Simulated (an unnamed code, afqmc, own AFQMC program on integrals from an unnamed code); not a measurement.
The cost of calculations on HfB

HfB has 2 atoms, and is taken here with a charge of +1 and with spin multiplicity 7, which need not be its ground state. A run at the CCSDT(Q)/def2-TZVPP level (87 basis functions) took 4.4 s in the unnamed code, on one NVIDIA H100 GPU and 1 thread of an AMD EPYC 7R13 (Zen 3).

Neighbour distances: Hf–B 2.14 Å. Single points, run with the unnamed code. Settings: unrestricted; core potential.

Method    Basis                       Energy (hartree)  Correlation energy (hartree)  Wall time  Hardware                                            Notes
BLYP      def2-QZVPP (138 functions)  −72.18456         –                             13 s       1 × NVIDIA H100 + 2 threads, AMD EPYC 7R13 (Zen 3)
PBE       def2-QZVPP (138 functions)  −72.20581         –                             13 s       1 × NVIDIA H100 + 2 threads, AMD EPYC 7R13 (Zen 3)
B97M-V    def2-QZVPP (138 functions)  −72.24337         –                             20 s       1 × NVIDIA H100 + 2 threads, AMD EPYC 7R13 (Zen 3)
r²SCAN    def2-QZVPP (138 functions)  −72.25629         –                             10 s       1 × NVIDIA H100 + 2 threads, AMD EPYC 7R13 (Zen 3)
HF        def2-QZVPP (138 functions)  −71.66532         –                             2.5 s      1 thread, AMD EPYC 7R13 (Zen 3)
B3LYP     def2-QZVPP (138 functions)  −72.23041         –                             6.0 s      1 × NVIDIA H100 + 2 threads, AMD EPYC 7R13 (Zen 3)
PBE0      def2-QZVPP (138 functions)  −72.18263         –                             8.0 s      1 × NVIDIA H100 + 2 threads, AMD EPYC 7R13 (Zen 3)
ωB97M-V   def2-QZVPP (138 functions)  −72.11806         –                             18 s       1 × NVIDIA H100 + 2 threads, AMD EPYC 7R13 (Zen 3)
B2PLYP    def2-QZVPP (138 functions)  −72.01732         –                             8.0 s      1 × NVIDIA H100 + 2 threads, AMD EPYC 7R13 (Zen 3)  5 frozen orbitals
CCSD(T)   def2-QZVPP (138 functions)  −71.73138         −0.06605                      20 s       1 × NVIDIA H100 + 2 threads, AMD EPYC 7R13 (Zen 3)  5 frozen orbitals
CCSDT(Q)  def2-TZVPP (87 functions)   −71.72754         −0.06437                      4.4 s      1 × NVIDIA H100 + 1 thread, AMD EPYC 7R13 (Zen 3)   5 frozen orbitals

No ratio to PBE/def2-QZVPP is drawn for the higher levels, because of different hardware or settings or searches for a lower state.

The geometry is the same as above. Single point, run with afqmc (an in-house AFQMC program). Settings: def2-TZVPP (87 functions); unrestricted; 6 correlated electrons; integrals made beforehand. AFQMC/CISD (phaseless, with the CISD trial state; statistical error 0.13 millihartree) result: energy −71.72670 hartree.

The CCSDT(Q)/def2-TZVPP run was launched with:
    dft run in.yaml --threads 1 --pin off --events-out ev --progress --plain --max-ram 16896MiB --backend cuda --devices 0, --max-vram 18GiB

Each time is the wall time of a single run on a host shared with other jobs, which makes it rough. Other jobs may have used the GPU too. The times of the unnamed code are those of a development build of December 2026. Unless noted, its times include a search for a lower state from other starts. Results belong to these settings; their convergence is not shown here.
